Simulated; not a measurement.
CH6NO: results and run times by method

CH6NO has 9 atoms, and is taken here as neutral and with spin multiplicity 2. A run at the CCSD(T)/def2-TZVPP level (177 basis functions) took 49 s, on 4 threads of an Intel Xeon Platinum 8488C (Sapphire Rapids). Every run below took under a minute.

Neighbour distances: C–O 1.35 Å, N–H 1.01 Å, C–H 1.10 to 1.12 Å. No bond of normal length joins NH3 and CH3O, which come within 2.23 Å. Single points, run with an electronic-structure code. Settings: unrestricted. Hardware for each run: 4 threads of an Intel Xeon Platinum 8488C (Sapphire Rapids).

Method     Basis                       Energy (hartree)  Correlation energy (hartree)  Wall time  Notes
LDA        def2-TZVPP (177 functions)  −170.27834        –                             1.4 s
PBE-D4     def2-TZVPP (177 functions)  −171.48344        –                             2.6 s
B97M-V     def2-TZVPP (177 functions)  −171.65215        –                             6.5 s
r²SCAN-D4  def2-TZVPP (177 functions)  −171.59243        –                             4.3 s
HF         STO-3G (21 functions)       −168.40901        –                             0.20 s
B3LYP-D4   def2-TZVPP (177 functions)  −171.70242        –                             3.9 s
PBE0-D4    def2-TZVPP (177 functions)  −171.49255        –                             3.0 s
ωB97M-V    def2-TZVPP (177 functions)  −171.60441        –                             9.0 s
PBE-QIDH   def2-TZVPP (177 functions)  −171.46220        –                             4.7 s      3 frozen orbitals
MP2        def2-QZVPP (351 functions)  −171.35166        −0.65184                      17 s       3 frozen orbitals
RPA@PBE    def2-TZVPP (177 functions)  −171.67821        −1.03565                      4.6 s      3 frozen orbitals
CCSD(T)    def2-TZVPP (177 functions)  −171.35902        −0.66764                      49 s       3 frozen orbitals

No ratio to PBE-D4/def2-TZVPP is drawn for the higher levels, because of different settings or searches for a lower state.

The CCSD(T)/def2-TZVPP run was launched with:
    dft run in.yaml --threads 4 --pin off --events-out ev --progress --plain --max-ram 9574MiB

Each time is the wall time of a single run on a shared host, where other jobs can slow it. The program was a development build of December 2026, and later builds may differ in speed. Unless noted, its times include a search for a lower state from other starts. Results belong to these settings; their convergence is not shown here.
